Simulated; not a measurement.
Timings for ZrN2H5OF: BLYP, CCSD(T) and more

ZrN2H5OF (SMILES [NH2][Zr]([NH2])([OH])[F]) has 10 atoms, and is taken here as neutral and with spin multiplicity 1. A run at the CCSD(T)/def2-TZVPP level (250 basis functions) took 6.0 min, on 4 threads of an Arm Neoverse V1.

Neighbour distances include: Zr–F 1.93 Å, Zr–O 1.93 Å, Zr–N 2.03 to 2.04 Å, O–H 0.95 Å. Single points, run with an electronic-structure code. Settings: core potential. Each one ran with 4 threads of an Arm Neoverse V1.

Method      Basis                       Energy (hartree)  Correlation energy (hartree)  HOMO–LUMO gap (eV)  Dipole (D)  Wall time  Notes
BLYP-D4     def2-TZVPP (250 functions)  −334.94633        –                             4.72                –           2.6 s
revPBE-D4   def2-TZVPP (250 functions)  −334.97193        –                             4.78                –           2.2 s
B97M-V      def2-TZVPP (250 functions)  −334.93876        –                             5.31                –           12 s
r²SCAN-D4   def2-TZVPP (250 functions)  −334.89772        –                             5.28                2.44        5.5 s      also forces
HSE06-D4    def2-TZVPP (250 functions)  −334.67920        –                             6.23                –           3.4 s
PBE0-D4     def2-TZVPP (250 functions)  −334.69392        –                             6.98                –           3.1 s
r²SCANh-D4  def2-TZVPP (250 functions)  −334.86292        –                             6.15                –           5.5 s
B2PLYP      def2-TZVPP (250 functions)  −334.73997        –                             –                   –           6.5 s      4 frozen orbitals
MP2         def2-QZVPP (459 functions)  −334.44120        −1.40942                      –                   –           19 s       4 frozen orbitals
RPA@PBE     def2-TZVPP (250 functions)  −334.88362        −1.95004                      –                   –           7.0 s      4 frozen orbitals
CCSD(T)     def2-TZVPP (250 functions)  −334.35481        −1.34125                      –                   –           6.0 min    4 frozen orbitals

On like hardware and at like settings, B2PLYP/def2-TZVPP took about 2.5 times as long as BLYP-D4/def2-TZVPP, RPA@PBE/def2-TZVPP about 2.7 times and CCSD(T)/def2-TZVPP about 140 times. No ratio to BLYP-D4/def2-TZVPP is drawn for r²SCAN-D4/def2-TZVPP or MP2/def2-QZVPP, since the runs differ in settings.

The CCSD(T)/def2-TZVPP run was launched with:
    dft run in.yaml --threads 4 --pin off --events-out ev --progress --plain --max-ram 10444MiB

Times are wall-clock times, each measured once on a shared host, where other jobs can slow it. The times of the program are those of a development build of December 2026. Unless noted, its times include a search for a lower state from other starts. The results hold for the settings shown, and need not be converged.
